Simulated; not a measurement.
The cost of calculations on C2H7O2V

C2H7O2V has 12 atoms, and is taken here as neutral and with spin multiplicity 1. A run at the r²SCAN-D4/def2-SVP level (122 basis functions) took 2.6 s, on 2 threads of an Intel Xeon Platinum 8488C (Sapphire Rapids).

Neighbour distances include: V–O 1.79 to 2.42 Å, V–C 1.95 Å, C–O 1.25 to 1.37 Å, C–C 1.50 Å. Single points, run with an electronic-structure code. Each run used 2 threads of an Intel Xeon Platinum 8488C (Sapphire Rapids).

Method     Basis                     Energy (hartree)  HOMO–LUMO gap (eV)  Wall time  Notes
r²SCAN-D4  def2-SVP (122 functions)  −1174.33045       1.35                2.6 s      no search from other starts
HF         STO-3G (45 functions)     −1159.60658       –                   0.40 s

No ratio is drawn from the two times, since the runs differ in settings.

The r²SCAN-D4/def2-SVP run was launched with:
    dft run input.yaml --threads 2 --pin off --max-ram 5220MiB --events-out events.jsonl --progress --plain --runs-dir runs

Times are wall-clock times, each measured once on a host shared with other jobs, which makes it rough. The times of the program are those of a development build of December 2026. Unless noted, its times include a search for a lower state from other starts. The results hold for the settings shown, and need not be converged.
